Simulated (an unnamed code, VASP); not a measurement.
# The cost of calculations on Sr2H3I

The system is a crystal of composition Sr2H3I. A relaxation of cell and atoms at the r²SCAN+rVV10 level (6 atoms, 6×6×4 k mesh) finished in 4.5 min in the unnamed code, on 2 threads of an Intel Xeon 6975P-C (Granite Rapids).

Starting cell: 6 atoms, space group P3m1, edges of 4.015, 4.015 and 9.082 Å, angles of 90°, 90° and 120°, 21.13 Å³ per atom. Relaxation of cell and atoms, run with the unnamed code. Further output: fields on a grid. Settings: plane waves to 500 eV with PAW; a 6×6×4 k mesh; no spin polarisation. r²SCAN+rVV10 took 4.5 min on 2 threads of an Intel Xeon 6975P-C (Granite Rapids). Result: relaxed volume 27.50 Å³/atom, gap 2.16 eV.

The cell is the same as at the start above. Single point with forces and stress, run with VASP 6.6.1. Settings: plane waves to 500 eV with PAW (H, I, Sr_sv); a 6×6×4 k mesh; no spin polarisation; PBEsol. Result: gap 1.77 eV, pressure 0.1 GPa, largest force 0.021 eV/Å.

The r²SCAN+rVV10 run was launched with `dft run input.yaml --threads 2 --pin off --max-ram 2211MiB --backend cpu --events-out ev --progress --plain --runs-dir out`.

Times are wall-clock times, each measured once on a host shared with other jobs, which makes it rough. The unnamed code was a development build of December 2026, and later builds may differ in speed. Gaps are read on the k mesh, which can miss the band edges. The results hold for the settings shown, and need not be converged.
